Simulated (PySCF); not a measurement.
How long does B3LYP take for C15H15Dy?

C15H15Dy has 31 atoms, and is taken here as neutral and with spin multiplicity 1. A run at the B3LYP level (318 basis functions) needed 46 s in PySCF, on 8 threads of an Arm Neoverse V1, building on an earlier run. Every run below took under five minutes.

Neighbour distances: Dy–C 2.70 to 2.74 Å, C–C 1.41 to 1.42 Å, C–H 1.09 Å. Single points with forces, computed with PySCF 2.14.0. Settings: Dy lcecp-1-SVP with ECP55, C def2-SVP, H def2-SVP (318 functions); density fitting; 9 f electrons in the core, outside the multiplicity; started from an earlier run. Hardware for each run: 8 threads of an Arm Neoverse V1.

Method  Energy (hartree)  HOMO–LUMO gap (eV)  Wall time
PBE     −616.61913        2.58                35 s
M06-L   −617.31302        3.07                61 s
HF      −613.03021        8.95                27 s
B3LYP   −617.37262        3.83                46 s

No ratio to PBE is drawn for M06-L or B3LYP, because of a start from an earlier run.

The B3LYP run was launched with:
    OMP_NUM_THREADS=8 python run.py

Each time is the wall time of a single run on a host shared with other jobs, which makes it rough. Results belong to these settings; their convergence is not shown here.
